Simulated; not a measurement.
What BLYP and CCSD(T) cost for BSnSiH7

BSnSiH7 (SMILES [BH2][SnH2][SiH3]) has 10 atoms, and is taken here as neutral and with spin multiplicity 1. A run at the CCSD(T)/def2-TZVPP level (221 basis functions) finished in 2.0 min, on 2 threads of an Arm Neoverse V2. Every run below took under five minutes.

Neighbour distances include: Sn–Si 2.57 Å, B–Sn 2.23 Å, Sn–H 1.71 Å, Si–H 1.49 Å. Single points, computed with an electronic-structure code. Settings: core potential. Each run used 2 threads of an Arm Neoverse V2.

Method      Basis                       Energy (hartree)  Correlation energy (hartree)  HOMO–LUMO gap (eV)  Dipole (D)  Wall time  Notes
BLYP-D4     def2-TZVPP (221 functions)  −532.73254        –                             3.09                –           2.8 s
revPBE-D4   def2-TZVPP (221 functions)  −532.80108        –                             3.14                –           2.4 s
B97M-V      def2-TZVPP (221 functions)  −532.74672        –                             3.57                –           13 s
r²SCAN-D4   def2-TZVPP (221 functions)  −532.83831        –                             3.63                0.50        5.5 s      also forces
HSE06-D4    def2-TZVPP (221 functions)  −532.63996        –                             4.27                –           4.0 s
PBE0-D4     def2-TZVPP (221 functions)  −532.65169        –                             5.03                –           3.9 s
r²SCAN0-D4  def2-TZVPP (221 functions)  −532.80890        –                             5.36                –           6.0 s
B2PLYP      def2-TZVPP (221 functions)  −532.43873        –                             –                   –           7.0 s      10 frozen orbitals
MP2         def2-QZVPP (419 functions)  −531.81777        −0.79649                      –                   –           25 s       10 frozen orbitals
RPA@PBE     def2-TZVPP (221 functions)  −531.94220        −0.98124                      –                   –           6.5 s      10 frozen orbitals
CCSD(T)     def2-TZVPP (221 functions)  −531.64243        −0.63310                      –                   –           2.0 min    10 frozen orbitals

With matching settings and hardware, B2PLYP/def2-TZVPP took about 2.5 times as long as BLYP-D4/def2-TZVPP, RPA@PBE/def2-TZVPP about 2.3 times and CCSD(T)/def2-TZVPP about 43 times. No ratio to BLYP-D4/def2-TZVPP is drawn for r²SCAN-D4/def2-TZVPP or MP2/def2-QZVPP, since the runs differ in settings.

The CCSD(T)/def2-TZVPP run was launched with:
    dft run in.yaml --threads 2 --pin off --events-out ev --progress --plain --max-ram 4352MiB

Times are wall-clock times, each measured once on a shared host, where other jobs can slow it. The program was a development build of December 2026, and later builds may differ in speed. Unless noted, its times include a search for a lower state from other starts. The results hold for the settings shown, and need not be converged.
